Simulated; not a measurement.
GaSiH4OF: results and run times by method

GaSiH4OF has 8 atoms, and is taken here with a charge of +1 and with spin multiplicity 2. A run at the CCSD(T)/cc-pVDZ level (93 basis functions) took 2.9 min, on 1 thread of an Arm Neoverse V1. Every run below took under five minutes.

Neighbour distances include: Ga–Si 2.42 Å, Ga–O 1.79 Å, Si–F 1.61 Å, Ga–H 1.56 Å. Single points, computed with an electronic-structure code. Settings: cc-pVDZ (93 functions); unrestricted. Hardware for each run: 1 thread of an Arm Neoverse V1.

Method   Energy (hartree)  Correlation energy (hartree)  Wall time  Notes
BLYP     −2391.54817       –                             21 s
PBE      −2390.88465       –                             22 s
r²SCAN   −2391.38476       –                             50 s
HF       −2388.50171       –                             20 s
B3LYP    −2391.56845       –                             27 s
PBE0     −2390.94431       –                             26 s
ωB97M-V  −2391.31169       –                             3.9 min
B2PLYP   −2390.82191       –                             44 s       16 frozen orbitals
MP2      −2389.05365       −0.55193                      21 s       16 frozen orbitals
RPA@PBE  −2389.35426       −0.92204                      35 s       16 frozen orbitals
CCSD(T)  −2389.10273       −0.60101                      2.9 min    16 frozen orbitals

No ratio to PBE is drawn for the higher levels, because of different settings or searches for a lower state. MP2 gives 92 % of the correlation energy of CCSD(T).

The CCSD(T) run was launched with:
    dft run job.yaml --threads 1 --pin off --max-ram 2610MiB --events-out events.jsonl --progress --plain --runs-dir runs

Times are wall-clock times, each measured once on a host shared with other jobs, which makes it rough. The times of the program are those of a development build of December 2026. Unless noted, its times include a search for a lower state from other starts. The results hold for the settings shown, and need not be converged.
